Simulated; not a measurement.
How long does CCSDT(Q) take for CHAlB?

CHAlB has 4 atoms, and is taken here as neutral and with spin multiplicity 6, which need not be its ground state. A run at the CCSDT(Q)/cc-pVDZ level (51 basis functions) finished in 37 s, on 1 thread of an Intel Xeon at 2.6 GHz.

Neighbour distances: Al–C 1.88 Å, Al–B 2.27 Å, B–C 1.41 Å, C–H 1.08 Å. Single points, run with an electronic-structure code. Hardware for each run: 1 thread of an Intel Xeon at 2.6 GHz.

Method         Basis                   Energy (hartree)  Correlation energy (hartree)  Wall time  Notes
LDA            cc-pVDZ (51 functions)  −303.92733        –                             1.9 s      unrestricted
PBE            cc-pVDZ (51 functions)  −305.41432        –                             3.5 s      unrestricted
r²SCAN         cc-pVDZ (51 functions)  −305.59044        –                             3.7 s      unrestricted
HF             cc-pVDZ (51 functions)  −304.79099        –                             0.96 s     unrestricted
B3LYP          cc-pVDZ (51 functions)  −305.65650        –                             3.1 s      unrestricted
PBE0           cc-pVDZ (51 functions)  −305.45145        –                             2.2 s      unrestricted
ωB97M-V        cc-pVDZ (51 functions)  −305.58318        –                             6.0 s      unrestricted
B2PLYP         cc-pVDZ (51 functions)  −305.44204        –                             3.7 s      7 frozen orbitals; unrestricted
MP2            cc-pVDZ (51 functions)  −304.96488        −0.17721                      1.3 s      7 frozen orbitals; restricted open-shell
RPA@PBE        cc-pVDZ (51 functions)  −305.11958        −0.35455                      4.6 s      7 frozen orbitals; unrestricted
MRCISD+Q(9,7)  6-31G (33 functions)    −304.86625        –                             2.0 s      frozen core; restricted open-shell
CCSD(T)        cc-pVDZ (51 functions)  −305.00042        −0.20943                      6.5 s      7 frozen orbitals; unrestricted
CCSDT          STO-3G (20 functions)   −301.06391        −0.10467                      2.0 s      7 frozen orbitals; restricted open-shell
CCSDT(Q)       cc-pVDZ (51 functions)  −305.00226        −0.21127                      37 s       7 frozen orbitals; unrestricted

No ratio to PBE/cc-pVDZ is drawn for the higher levels, because of different settings or searches for a lower state. CCSDT(Q)/cc-pVDZ lies 1.84 millihartree below CCSD(T)/cc-pVDZ. The T1 diagnostic reaches 0.095, so coupled cluster is less dependable here than usual.

The CCSDT(Q)/cc-pVDZ run was launched with:
    dft run in.yaml --threads 1 --pin off --events-out ev --progress --plain --max-ram 2393MiB

Times are wall-clock times, each measured once on a host shared with other jobs, which makes it rough. The program was a development build of December 2026, and later builds may differ in speed. Unless noted, its times include a search for a lower state from other starts. Results belong to these settings; their convergence is not shown here.
